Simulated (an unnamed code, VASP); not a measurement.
# How long does r²SCAN take for Tl2P4Te?

The system is a crystal of composition Tl2P4Te. A relaxation of cell and atoms at the r²SCAN+rVV10 level (7 atoms, 6×6×6 k mesh) took 2.3 h in VASP, with 1 MPI rank on an AMD EPYC (Zen 5).

Starting cell: 7 atoms, space group I4/mmm, edges of 7.758 Å, angles of 141.6°, 141.6° and 55.5°, 25.57 Å³ per atom. Relaxation of cell and atoms, computed with VASP 6.6.1. Settings: plane waves to 550 eV with PAW (P, Te, Tl_d); a 6×6×6 k mesh; no spin polarisation. r²SCAN+rVV10 took 2.3 h with 1 MPI rank on an AMD EPYC (Zen 5). Result: relaxed volume 26.01 Å³/atom, no gap.

The time of r²SCAN+rVV10 includes a first relaxation with PBE, which took 29 min.

Starting cell: 7 atoms, space group I4/mmm, edges of 9.248 Å, angles of 148.3°, 148.3° and 45.4°, 31.05 Å³ per atom. Relaxation of cell and atoms, computed with the unnamed code. Settings: plane waves to 420 eV with PAW; a 6×6×6 k mesh; no spin polarisation; PBEsol. Result: relaxed volume 25.57 Å³/atom, no gap.

Each step of the r²SCAN+rVV10 run was launched with `mpirun -np 1 vasp_std > vasp.out`.

Each time is the wall time of a single run on a host shared with other jobs, which makes it rough. Results belong to these settings; their convergence is not shown here.
